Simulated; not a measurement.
# GeSi6: results and run times by method

GeSi6 has 7 atoms, and is taken here as neutral and with spin multiplicity 1. A run at the CCSD(T)/def2-SVP level (140 basis functions) took 12 s, on 4 threads of an Arm Neoverse V1, building on an earlier run. Every run below took under a minute.

Neighbour distances: Ge–Si 2.41 to 2.73 Å, Si–Si 2.35 to 2.59 Å. Single points, computed with an electronic-structure code. Settings: no search from other starts; started from an earlier run. Hardware for each run: 4 threads of an Arm Neoverse V1.

| Method | Basis | Energy (hartree) | Correlation energy (hartree) | HOMO–LUMO gap (eV) | Dipole (D) | Wall time | Notes |
| --- | --- | --- | --- | --- | --- | --- | --- |
| PBE-D4 | def2-TZVP (270 functions) | −3812.87513 | – | 1.78 | 0.86 | 6.0 s | also forces |
| B97M-V | def2-TZVP (270 functions) | −3813.20149 | – | 2.06 | – | 17 s |  |
| r²SCAN-D4 | def2-TZVP (270 functions) | −3813.85762 | – | 1.98 | – | 12 s |  |
| CAM-B3LYP-D4 | def2-TZVP (270 functions) | −3814.10382 | – | 5.10 | – | 12 s |  |
| PBE0-D4 | def2-TZVP (270 functions) | −3813.05531 | – | 3.18 | – | 10 s |  |
| CCSD(T) | def2-SVP (140 functions) | −3808.88590 | −0.86342 | – | – | 12 s | 39 frozen orbitals |

No ratio to PBE-D4/def2-TZVP is drawn for the higher levels, since the runs differ in settings.

The CCSD(T)/def2-SVP run was launched with `dft run in.yaml --threads 4 --pin off --events-out ev --progress --plain --max-ram 4787MiB`.

Each time is the wall time of a single run on a host shared with other jobs, which makes it rough. The times of the program are those of a development build of December 2026. Results belong to these settings; their convergence is not shown here.
